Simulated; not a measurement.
C2H4F2O: results and run times by method

C2H4F2O has 9 atoms, and is taken here with a charge of −1 and with spin multiplicity 2. A run at the PBE0-DH/aug-pcseg-2 level (322 basis functions) took 18 s, on one NVIDIA H100 GPU and 2 threads of an AMD EPYC 7R13 (Zen 3). Every run below took under a minute.

Neighbour distances: C–F 1.34 to 1.36 Å, C–O 1.35 to 1.42 Å, C–H 1.09 to 1.10 Å. Single points with forces, run with an electronic-structure code. Settings: unrestricted.

Method   Basis                        Energy (hartree)  Wall time  Hardware                                            Notes
BHLYP    def2-mTZVP (112 functions)   −353.38895        4.6 s      2 threads, AMD EPYC 7R13 (Zen 3)
PBE0-DH  aug-pcseg-2 (322 functions)  −353.29240        18 s       1 × NVIDIA H100 + 2 threads, AMD EPYC 7R13 (Zen 3)  5 frozen orbitals

No cost ratio is given, since the runs differ in hardware and settings.

The PBE0-DH/aug-pcseg-2 run was launched with:
    dft run in.yaml --threads 2 --pin off --events-out ev --progress --plain --max-ram 22528MiB --backend cuda --devices 0, --max-vram 18GiB

Times are wall-clock times, each measured once on a host shared with other jobs, which makes it rough. Other jobs may have used the GPU too. The times of the program are those of a development build of December 2026. Unless noted, its times include a search for a lower state from other starts. Results belong to these settings; their convergence is not shown here.
